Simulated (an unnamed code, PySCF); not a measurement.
# What PBE and CCSD(T) cost for PHF2

PHF2 (SMILES FPF) has 4 atoms, and is taken here as neutral and with spin multiplicity 3, which need not be its ground state. A run at the CCSD(T)/def2-TZVPP level (118 basis functions) finished in 12 s in the unnamed code, on one NVIDIA H100 GPU and 2 threads of an AMD EPYC 7R13 (Zen 3).

Neighbour distances: P–F 1.62 Å, P–H 1.42 Å. Single points, computed with the unnamed code. Settings: STO-3G (20 functions); unrestricted. Each run used 1 thread of an Arm Neoverse V1.

| Method | Energy (hartree) | Correlation energy (hartree) | Wall time | Notes |
| --- | --- | --- | --- | --- |
| BLYP | −534.50243 | – | 3.0 s |  |
| PBE | −534.23740 | – | 2.9 s |  |
| r²SCAN | −534.53058 | – | 6.3 s |  |
| HF | −533.27074 | – | 0.38 s |  |
| HSE06 | −534.29373 | – | 3.6 s |  |
| PBE0 | −534.30653 | – | 2.7 s |  |
| ωB97M-V | −534.61862 | – | 76 s |  |
| B2PLYP | −534.20419 | – | 4.8 s | 7 frozen orbitals |
| MP2 | −533.32112 | −0.05038 | 0.36 s | 7 frozen orbitals |
| RPA@PBE | −533.43436 | −0.21917 | 3.9 s | 7 frozen orbitals |
| CCSD(T) | −533.35816 | −0.08742 | 0.60 s | 7 frozen orbitals |
| CCSDT | −533.36338 | −0.09265 | 1.7 s | 7 frozen orbitals |
| CCSDT(Q) | −533.36391 | −0.09317 | 2.0 s | 7 frozen orbitals |
| full CI | −533.36379 | – | 0.85 s | 7 frozen orbitals |

No ratio to PBE is drawn for the higher levels, because of different settings or searches for a lower state. CCSDT(Q) lies 5.75 millihartree below CCSD(T). The T1 diagnostic reaches 0.086, so coupled cluster is less dependable here than usual.

Another geometry was used too. Neighbour distances: P–F 1.63 Å, P–H 1.40 Å. Single points, run with the unnamed code. Settings: unrestricted.

| Method | Basis | Energy (hartree) | Correlation energy (hartree) | Wall time | Hardware | Notes |
| --- | --- | --- | --- | --- | --- | --- |
| PBE | def2-QZVPP (214 functions) | −541.37743 | – | 3.9 s | 1 thread, Arm Neoverse V2 |  |
| CCSD(T) | def2-TZVPP (118 functions) | −540.92844 | −0.66476 | 12 s | 1 × NVIDIA H100 + 2 threads, AMD EPYC 7R13 (Zen 3) | 7 frozen orbitals |
| CCSDT(Q) | cc-pVDZ (51 functions) | −540.64718 | −0.50132 | 13 s | 1 × NVIDIA H100 + 2 threads, AMD EPYC 7R13 (Zen 3) | 7 frozen orbitals |

No ratio to PBE/def2-QZVPP is drawn for CCSD(T)/def2-TZVPP or CCSDT(Q)/cc-pVDZ, since the runs differ in hardware and settings.

Neighbour distances: P–F 1.62 Å, P–H 1.42 Å. Single points, computed with PySCF 2.14.0. Settings: STO-6G (20 functions); unrestricted. Each run used 1 thread of an Arm Neoverse V2.

| Method | Energy (hartree) | Correlation energy (hartree) | Dipole (D) | Notes |
| --- | --- | --- | --- | --- |
| PBE | −538.75142 | – | 0.30 |  |
| r²SCAN | −539.05311 | – | 0.53 |  |
| PBE0 | −538.81048 | – | 0.66 |  |
| B2PLYP | −538.70939 | – | – | 7 frozen orbitals |
| MP2 | −537.80531 | −0.05967 | – | 7 frozen orbitals |
| CCSD(T) | −537.84114 | −0.09549 | – | 7 frozen orbitals |
| CCSDT | −537.84439 | −0.09874 | – | 7 frozen orbitals |

CCSDT lies 3.25 millihartree below CCSD(T).

The CCSD(T)/def2-TZVPP run was launched with `dft run in.yaml --threads 2 --pin off --events-out ev --progress --plain --max-ram 24576MiB --backend cuda --devices 0, --max-vram 18GiB`.

Each time is the wall time of a single run on a shared host, where other jobs can slow it. Other jobs may have used the GPU too. The times of the unnamed code are those of a development build of December 2026. Unless noted, its times include a search for a lower state from other starts. Results belong to these settings; their convergence is not shown here.
